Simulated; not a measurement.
# How long does r²SCAN take for CHGaLiN?

CHGaLiN has 5 atoms, and is taken here as neutral and with spin multiplicity 1. A run at the r²SCAN-D4/def2-SVP level (74 basis functions) needed 1.4 s, on 2 threads of an Arm Neoverse V1. Every run below took under ten seconds.

Neighbour distances include: Ga–N 2.16 Å, Li–Ga 2.61 Å, C–N 1.17 Å, Li–N 2.40 Å. Single points, computed with an electronic-structure code. Each run used 2 threads of an Arm Neoverse V1.

| Method | Basis | Energy (hartree) | Wall time | Notes |
| --- | --- | --- | --- | --- |
| r²SCAN-D4 | def2-SVP (74 functions) | −2025.42355 | 1.4 s | no search from other starts |
| HF | STO-3G (34 functions) | −1999.88716 | 0.20 s |  |

No cost ratio is given, since the runs differ in settings.

The r²SCAN-D4/def2-SVP run was launched with `dft run input.yaml --threads 2 --pin off --max-ram 4350MiB --events-out events.jsonl --progress --plain --runs-dir runs`.

Each time is the wall time of a single run on a host shared with other jobs, which makes it rough. The program was a development build of December 2026, and later builds may differ in speed. Unless noted, its times include a search for a lower state from other starts. The results hold for the settings shown, and need not be converged.
